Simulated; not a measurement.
# The cost of calculations on InSiH3ClF

InSiH3ClF (SMILES [F][In]([SiH3])[Cl]) has 7 atoms, and is taken here as neutral and with spin multiplicity 1. A run at the CCSD(T)/def2-SVP level (91 basis functions) took 12 s, on 1 thread of an Intel Xeon at 2.7 GHz. Every run below took under a minute.

Neighbour distances: In–Cl 2.35 Å, In–Si 2.56 Å, In–F 1.96 Å, Si–H 1.49 Å. Single points, run with an electronic-structure code. Settings: core potential. Each run used 1 thread of an Intel Xeon at 2.7 GHz.
- MP2 (def2-TZVPP, 207 functions; 15 frozen orbitals): 9.6 s; energy −1039.83472 hartree, correlation energy −0.84435 hartree
- CCSD(T) (def2-SVP, 91 functions; 15 frozen orbitals): 12 s; energy −1039.14800 hartree, correlation energy −0.55451 hartree

No ratio is drawn from the two times, since the runs differ in settings.

Another geometry was used too. Neighbour distances: In–Cl 2.34 Å, In–Si 2.61 Å, In–F 2.02 Å, Si–H 1.46 to 1.47 Å. Single point, computed with an electronic-structure code. Settings: def2-SVP (91 functions); no search from other starts; core potential. r²SCAN-D4 took 2.1 s on 1 thread of an Intel Xeon at 2.7 GHz. Result: energy −1041.20349 hartree, HOMO–LUMO gap 4.71 eV.

The CCSD(T)/def2-SVP run was launched with `dft run input.yaml --threads 1 --pin off --max-ram 2610MiB --events-out events.jsonl --progress --plain --runs-dir runs`.

Times are wall-clock times, each measured once on a shared host, where other jobs can slow it. The program was a development build of December 2026, and later builds may differ in speed. Unless noted, its times include a search for a lower state from other starts. Results belong to these settings; their convergence is not shown here.
